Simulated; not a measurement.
# The cost of calculations on CH10Si2

CH10Si2 has 13 atoms, and is taken here as neutral and with spin multiplicity 1. A geometry optimisation at the B3LYP/def2-SVP level (100 basis functions) took 41 s, on 2 threads of an Arm Neoverse V1. Every run below took under a minute.

Neighbour distances at the start include: Si–Si 2.26 Å, Si–C 1.90 Å, Si–H 1.49 to 1.50 Å, C–H 1.10 Å. No bond of normal length joins CH8Si2 and H2, which come within 2.43 Å. Geometry optimisation, computed with an electronic-structure code. Settings: def2-SVP (100 functions). B3LYP took 41 s on 2 threads of an Arm Neoverse V1. Result: energy −622.90535 hartree, dipole 0.88 D.

Neighbour distances at the start include: Si–Si 2.26 Å, Si–C 1.90 Å, Si–H 1.50 to 1.51 Å, C–H 1.10 Å. No bond of normal length joins CH8Si2 and H2, which come within 2.17 Å. Geometry optimisation, computed with an electronic-structure code. Settings: 6-31G* (73 functions). PBE took 18 s on 1 thread of an Intel Xeon 6975P-C (Granite Rapids). Result: energy −622.64694 hartree, dipole 1.02 D.

The B3LYP/def2-SVP run was launched with `dft run input.yaml --threads 2 --pin off --max-ram 3072MiB --backend cpu --events-out ev --progress --plain --runs-dir out`.

Each time is the wall time of a single run on a host shared with other jobs, which makes it rough. The times of the program are those of a development build of December 2026. Unless noted, its times include a search for a lower state from other starts. Results belong to these settings; their convergence is not shown here.
